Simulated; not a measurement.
# How long does CCSD(T) take for CH2ClF3Ge?

CH2ClF3Ge (SMILES F[CH2][Ge]([F])([F])[Cl]) has 8 atoms, and is taken here as neutral and with spin multiplicity 1. A run at the CCSD(T)/def2-SVP level (116 basis functions) needed 31 s, on 2 threads of an Intel Xeon Platinum 8375C (Ice Lake).

Neighbour distances include: Ge–Cl 2.16 Å, Ge–F 1.73 Å, Ge–C 1.98 Å, C–F 1.38 Å. Single points, computed with an electronic-structure code. Each run used 2 threads of an Intel Xeon Platinum 8375C (Ice Lake).
- PBE0 (def2-SVPD, 170 functions; also forces): 11 s; energy −2874.77500 hartree, HOMO–LUMO gap 8.42 eV, dipole 3.14 D
- MP2 (def2-TZVPP, 242 functions; 18 frozen orbitals): 12 s; energy −2873.84695 hartree, correlation energy −1.34790 hartree
- CCSD(T) (def2-SVP, 116 functions; 18 frozen orbitals): 31 s; energy −2872.73083 hartree, correlation energy −1.08923 hartree

No ratio to PBE0/def2-SVPD is drawn for MP2/def2-TZVPP or CCSD(T)/def2-SVP, since the runs differ in settings.

Another geometry was used too. Neighbour distances include: Ge–Cl 2.08 Å, Ge–F 1.75 to 1.76 Å, Ge–C 2.03 Å, C–F 1.36 Å. Single point, run with an electronic-structure code. Settings: def2-SVP (116 functions); no search from other starts. r²SCAN-D4 took 2.6 s on 2 threads of an Intel Xeon Platinum 8375C (Ice Lake). Result: energy −2875.29266 hartree, HOMO–LUMO gap 6.28 eV.

The CCSD(T)/def2-SVP run was launched with `dft run input.yaml --threads 2 --pin off --max-ram 4350MiB --events-out events.jsonl --progress --plain --runs-dir runs`.

Each time is the wall time of a single run on a shared host, where other jobs can slow it. The program was a development build of December 2026, and later builds may differ in speed. Unless noted, its times include a search for a lower state from other starts. Results belong to these settings; their convergence is not shown here.
